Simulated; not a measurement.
# VO2F at 5 levels of theory: results, times and hardware

The system is a crystal of composition VO2F. A run at the HSE06 level (16 atoms, 2×4×4 k mesh) finished in 3.5 min, on one NVIDIA H100 GPU and 2 threads of an AMD EPYC 7R13 (Zen 3). Every run below took under five minutes.

Cell: 16 atoms, space group Pnma, edges of 12.561, 3.555 and 4.209 Å, angles of 90°, 11.75 Å³ per atom. Single points with forces, stress and bands on a path, run with an electronic-structure code. Settings: no spin polarisation. Each run used one NVIDIA H100 GPU and 2 threads of an AMD EPYC 7R13 (Zen 3).

| Method | Basis | k mesh | Gap (eV) | Pressure (GPa) | Largest force (eV/Å) | Wall time | Notes |
| --- | --- | --- | --- | --- | --- | --- | --- |
| PBE | PAW, 420 eV | 2×8×6 | 2.43 | 6.7 | 0.525 | 49 s |  |
| r²SCAN | PAW, 500 eV | 2×8×6 | 2.75 | 1.1 | 0.073 | 55 s |  |
| HSE06 | PAW, 420 eV | 2×4×4 | 4.09 | −1.6 | 1.316 | 3.5 min | also fields on a grid |
| PBE0 | PAW, 420 eV | 2×4×4 | 4.86 | −1.7 | 1.325 | 2.4 min |  |

No ratio to PBE is drawn for r²SCAN, HSE06 or PBE0, since the runs differ in settings.

Starting cell: 16 atoms, space group Pnma, edges of 13.050, 3.561 and 4.439 Å, angles of 90°, 12.89 Å³ per atom. Relaxation of cell and atoms, run with an electronic-structure code. Settings: plane waves to 500 eV with PAW; a 2×6×6 k mesh; no spin polarisation. r²SCAN+rVV10 took 68 s on one NVIDIA H100 GPU and 2 threads of an AMD EPYC 7R13 (Zen 3). Result: relaxed volume 11.75 Å³/atom, gap 2.75 eV.

Each time is the wall time of a single run on a host shared with other jobs, which makes it rough. Other jobs may have used the GPU too. The times of the program are those of a development build of December 2026. Gaps are read on the k mesh, which can miss the band edges. The results hold for the settings shown, and need not be converged.
